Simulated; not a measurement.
# What PBE and r²SCAN cost for MgO

The system is a periodic cell of composition MgO. A run at the r²SCAN level (24 atoms, 6×6×6 k mesh) finished in 2.3 min, on 1 thread of an Intel Xeon Platinum 8488C (Sapphire Rapids). Every run below took under five minutes.

Cell: 24 atoms, space group Ibam, edges of 11.304 Å, angles of 148.8°, 38.1° and 158.8°, 11.28 Å³ per atom. Single points with forces, stress, populations and field gradients, run with an electronic-structure code. Settings: a 6×6×6 k mesh; no spin polarisation. Each one ran with 1 thread of an Intel Xeon Platinum 8488C (Sapphire Rapids).

| Method | Basis | Gap (eV) | Pressure (GPa) | Largest force (eV/Å) | Wall time |
| --- | --- | --- | --- | --- | --- |
| PBE | PAW, 420 eV | 3.28 | 4.5 | 0.087 | 81 s |
| r²SCAN | PAW, 500 eV | 3.84 | 0.2 | 0.026 | 2.3 min |

No ratio is drawn from the two times, since the runs differ in settings.

The r²SCAN run was launched with `dft run input.yaml --threads 1 --pin off --max-ram 3072MiB --backend cpu --events-out ev --progress --plain --runs-dir out`.

Each time is the wall time of a single run on a shared host, where other jobs can slow it. The times of the program are those of a development build of December 2026. Gaps are read on the k mesh, which can miss the band edges. Results belong to these settings; their convergence is not shown here.
